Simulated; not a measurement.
# BSn7O15: results and run times by method

The system is a supercell of composition BSn7O15 with a charge of +1 per cell. A run at the HSE06 level (23 atoms, 1×1×1 shifted k mesh) needed 10 s, on 8 threads of an Intel Xeon 6975P-C (Granite Rapids), building on an earlier run. Every run below took under a minute.

Cell: 23 atoms, edges of 6.827, 6.827 and 6.476 Å, angles of 90°, 13.12 Å³ per atom. Single points with forces, run with an electronic-structure code. Settings: a 1×1×1 shifted k mesh; no spin polarisation. Each run used 8 threads of an Intel Xeon 6975P-C (Granite Rapids).

| Method | Basis | Gap (eV) | Largest force (eV/Å) | Wall time | Notes |
| --- | --- | --- | --- | --- | --- |
| PBE | PAW (an earlier set), 550 eV | 2.01 | 0.013 | 1.4 s |  |
| r²SCAN | PAW (an earlier set), 500 eV | 2.45 | 0.510 | 1.8 s |  |
| HSE06 | PAW (an earlier set), 420 eV | 3.63 | 0.771 | 10 s | started from an earlier run; also populations and analysis of states |

No ratio to PBE is drawn for r²SCAN or HSE06, since the runs differ in settings.

The HSE06 run was launched with `dft run input.yaml --threads 8 --pin off --max-ram 19783MiB --backend cpu --events-out ev --progress --plain --runs-dir out`.

Times are wall-clock times, each measured once on a host shared with other jobs, which makes it rough. The program was a development build of December 2026, and later builds may differ in speed. Gaps lie between the cell's highest filled and lowest empty level on the k mesh. The 1×1×1 mesh is coarse, and a denser one would cost more. Results belong to these settings; their convergence is not shown here.
